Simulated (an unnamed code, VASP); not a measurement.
NdMnSbO: results and run times by method

The system is a crystal of composition NdMnSbO. A run at the r²SCAN level (8 atoms, 8×8×4 k mesh) finished in 6.7 min in the unnamed code, on 4 threads of an Intel Xeon at 2.5 GHz (Skylake/Cascade Lake).

Cell: 8 atoms, space group P4/nmm, edges of 4.260, 4.260 and 9.721 Å, angles of 90°, 22.05 Å³ per atom. Single point with forces, stress, populations and field gradients, computed with VASP 6.6.1. Settings: plane waves to 520 eV with PAW (Mn_pv, Nd, O, Sb); an 8×8×4 k mesh; spin-polarised; PBEsol+U (U = 6 eV on Nd, 3.9 eV on Mn). Result: no gap, pressure −3.0 GPa, largest force 0.741 eV/Å, net moment 7.78 μB.

The forces show that the atoms are well away from equilibrium.

Another cell: 8 atoms, space group P4/nmm, edges of 4.226, 4.226 and 9.513 Å, angles of 90°, 21.23 Å³ per atom. Single point with forces and stress, run with the unnamed code. Settings: plane waves to 500 eV with PAW; an 8×8×4 k mesh; no spin polarisation. r²SCAN took 6.7 min on 4 threads of an Intel Xeon at 2.5 GHz (Skylake/Cascade Lake). Result: no gap, pressure −12.7 GPa, largest force 2.232 eV/Å.

The forces show that the atoms are well away from equilibrium.

The r²SCAN run was launched with:
    dft run input.yaml --threads 4 --pin off --max-ram 10240MiB --backend cpu --events-out ev --progress --plain --runs-dir out

Each time is the wall time of a single run on a host shared with other jobs, which makes it rough. The times of the unnamed code are those of a development build of December 2026. Some runs may not have reached the lowest state. Results belong to these settings; their convergence is not shown here.
